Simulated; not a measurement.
How long does B3LYP take for ZrNH4OF3?

ZrNH4OF3 has 10 atoms, and is taken here as neutral and with spin multiplicity 1. A geometry optimisation at the B3LYP/def2-SVP level (121 basis functions) needed 27 s, on 4 threads of an Arm Neoverse V2. Every run below took under a minute.

Neighbour distances at the start: Zr–F 1.91 Å, Zr–O 2.01 Å, O–H 0.96 Å, N–H 1.02 to 1.04 Å. No bond of normal length joins ZrHOF3 and NH3, which come within 2.21 Å. Geometry optimisation, run with an electronic-structure code. Settings: def2-SVP (121 functions); core potential. B3LYP took 27 s on 4 threads of an Arm Neoverse V2. Result: energy −479.00409 hartree, dipole 5.54 D.

Neighbour distances at the start: Zr–F 1.91 to 1.92 Å, Zr–O 2.03 Å, O–H 0.97 Å, N–H 1.03 to 1.04 Å. No bond of normal length joins ZrHOF3 and NH3, which come within 2.21 Å. Geometry optimisation, run with an electronic-structure code. Settings: def2-SVP (121 functions); core potential. PBE-D4 took 19 s on 4 threads of an Arm Neoverse V2. Result: energy −478.57929 hartree, dipole 5.08 D.

The B3LYP run was launched with:
    dft run input.yaml --threads 4 --pin off --max-ram 5120MiB --backend cpu --events-out ev --progress --plain --runs-dir out

Times are wall-clock times, each measured once on a shared host, where other jobs can slow it. The times of the program are those of a development build of December 2026. Unless noted, its times include a search for a lower state from other starts. Results belong to these settings; their convergence is not shown here.
